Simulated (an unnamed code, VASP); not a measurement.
# Ca2Pb at 2 levels of theory: results, times and hardware

The system is a crystal of composition Ca2Pb. A run at the r²SCAN+SOC level (6 atoms, 5×5×4 k mesh) finished in 25 min in VASP, with 1 MPI rank on an Intel Xeon 6975P-C (Granite Rapids).

Starting cell: 6 atoms, space group P6_3/mmc, edges of 5.714, 5.714 and 7.771 Å, angles of 90°, 90° and 120°, 36.63 Å³ per atom. Relaxation of cell and atoms, computed with the unnamed code. Settings: plane waves to 420 eV with PAW; a 6×6×4 k mesh; no spin polarisation; PBEsol. Result: relaxed volume 30.06 Å³/atom, no gap.

Another cell: 6 atoms, space group P6_3/mmc, edges of 4.966, 4.966 and 6.342 Å, angles of 90°, 90° and 120°, 22.57 Å³ per atom. Single point with forces, stress and populations, run with VASP 6.6.1. Settings: plane waves to 550 eV with PAW (Ca_sv, Pb_d); a 5×5×4 k mesh; noncollinear spin. r²SCAN+SOC took 25 min with 1 MPI rank on an Intel Xeon 6975P-C (Granite Rapids). Result: pressure 20.6 GPa.

The time of r²SCAN+SOC includes a first step with PBE, which took 5.2 min.

Each step of the r²SCAN+SOC run was launched with `mpirun -np 1 vasp_ncl > vasp.out`.

Each time is the wall time of a single run on a shared host, where other jobs can slow it. The unnamed code was a development build of December 2026. Results belong to these settings; their convergence is not shown here.
